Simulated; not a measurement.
# Cs2RbInBr6 at 2 levels of theory: results, times and hardware

The system is a crystal of composition Cs2RbInBr6. A run at the r²SCAN level (10 atoms, 4×4×4 k mesh) needed 94 s, on 2 threads of an Intel Xeon at 2.5 GHz (Skylake/Cascade Lake).

Cell: 10 atoms, space group Fm-3m, edges of 8.461 Å, angles of 60°, 42.83 Å³ per atom. Single points with forces and stress, computed with an electronic-structure code. Settings: a 4×4×4 k mesh; no spin polarisation.

| Method | Basis | Gap (eV) | Pressure (GPa) | Largest force (eV/Å) | Wall time | Hardware | Notes |
| --- | --- | --- | --- | --- | --- | --- | --- |
| PBE | PAW, 420 eV | 2.49 | 0.0 | 0.017 | 15 s | 1 thread, Arm Neoverse V1 |  |
| r²SCAN | PAW, 500 eV | 3.02 | −0.7 | 0.107 | 94 s | 2 threads, Intel Xeon at 2.5 GHz (Skylake/Cascade Lake) | also Bader charges and fields on a grid |

No ratio is drawn from the two times, since the runs differ in hardware and settings.

The r²SCAN run was launched with `dft run input.yaml --threads 2 --pin off --max-ram 4096MiB --backend cpu --events-out ev --progress --plain --runs-dir out`.

Times are wall-clock times, each measured once on a host shared with other jobs, which makes it rough. The times of the program are those of a development build of December 2026. Gaps are read on the k mesh, which can miss the band edges. The results hold for the settings shown, and need not be converged.
